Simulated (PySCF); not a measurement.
# C4H9FSi: results and run times by method

C4H9FSi (SMILES CC([SiH3])=CCF) has 15 atoms, and is taken here as neutral and with spin multiplicity 1. A TDDFT calculation at the PBE0/def2-SVPD level (199 basis functions) took 39 s in PySCF, on 1 thread of an Arm Neoverse N1. Every run below took under a minute.

Neighbour distances include: Si–C 1.90 Å, C–F 1.37 Å, C–C 1.33 to 1.50 Å, Si–H 1.46 to 1.47 Å. TDDFT calculations with polarisability, computed with PySCF 2.14.0 (with in-house routines). Settings: density fitting.

| Method | Basis | Lowest singlet excitation (eV) | HOMO–LUMO gap (eV) | Wall time | Hardware | Notes |
| --- | --- | --- | --- | --- | --- | --- |
| BLYP | MINI (43 functions) | 5.52 | 5.17 | 4.6 s | 1 thread, Arm Neoverse V1 | 6 singlets |
| PBE0 | def2-SVPD (199 functions) | 6.62 | 7.14 | 39 s | 1 thread, Arm Neoverse N1 | 6 singlets and 2 triplets |

No cost ratio is given, since the runs differ in hardware and settings.

Each time is the wall time of a single run on a shared host, where other jobs can slow it. The results hold for the settings shown, and need not be converged.
